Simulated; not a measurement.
# Timings for Si63C63F: PBE, HSE06 and more

The system is a supercell of composition Si63C63F with a charge of −1 per cell. A run at the HSE06 level (127 atoms, 1×1×1 shifted k mesh) took 93 s, on one NVIDIA H100 GPU and 4 threads of an AMD EPYC 7R13 (Zen 3), building on an earlier run. Every run below took under five minutes.

Cell: 127 atoms, edges of 12.388 Å, angles of 60°, 10.58 Å³ per atom. Single points with forces, run with an electronic-structure code. Settings: spin-polarised; total moment held. Each run used one NVIDIA H100 GPU and 4 threads of an AMD EPYC 7R13 (Zen 3).

| Method | Basis | k mesh | Gap (eV) | Largest force (eV/Å) | Net moment (μB) | Wall time | Notes |
| --- | --- | --- | --- | --- | --- | --- | --- |
| PBE | PAW (an earlier set), 420 eV | 2×2×2 shifted | none | 0.491 | 2.00 | 33 s | started from an earlier run; also populations, field gradients and analysis of states |
| r²SCAN | PAW (an earlier set), 500 eV | 2×2×2 shifted | none | 0.580 | 2.00 | 34 s |  |
| HSE06 | PAW (an earlier set), 420 eV | 1×1×1 shifted | 0.43 | 0.432 | 2.00 | 93 s | started from an earlier run; also populations, field gradients and analysis of states |

No ratio to PBE is drawn for r²SCAN or HSE06, since the runs differ in settings. At one k point in this cell, the results of HSE06 may be off.

Times are wall-clock times, each measured once on a host shared with other jobs, which makes it rough. Other jobs may have used the GPU too. The times of the program are those of a development build of December 2026. With spin, its times can include a search for a lower state. Gaps lie between the cell's highest filled and lowest empty level on the k mesh. Results belong to these settings; their convergence is not shown here.
